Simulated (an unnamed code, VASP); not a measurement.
Timings for TlPb: r²SCAN

The system is a crystal of composition TlPb. A relaxation of cell and atoms at the r²SCAN level (2 atoms, 10×10×10 k mesh) finished in 32 s in the unnamed code, on 1 thread of an Arm Neoverse V1.

Starting cell: 2 atoms, space group Pm-3m, edges of 3.942 Å, angles of 90°, 30.64 Å³ per atom. Relaxation of cell and atoms, run with the unnamed code. Further output: fields on a grid. Settings: plane waves to 500 eV with PAW; a 10×10×10 k mesh; no spin polarisation. r²SCAN took 32 s on 1 thread of an Arm Neoverse V1. Result: relaxed volume 30.33 Å³/atom, no gap.

Another cell: 2 atoms, edges of 3.890 Å, angles of 89.9°, 29.44 Å³ per atom. Single point with forces and stress, computed with VASP 6.6.1. Settings: plane waves to 500 eV with PAW (Pb_d, Tl_d); a 6×6×6 k mesh; no spin polarisation; PBEsol, with 1 MPI rank on an Intel Xeon Platinum 8375C (Ice Lake). Result: no gap, pressure −0.1 GPa.

The r²SCAN run was launched with:
    dft run input.yaml --threads 1 --pin off --max-ram 2560MiB --backend cpu --events-out ev --progress --plain --runs-dir out

Each time is the wall time of a single run on a host shared with other jobs, which makes it rough. The times of the unnamed code are those of a development build of December 2026. The results hold for the settings shown, and need not be converged.
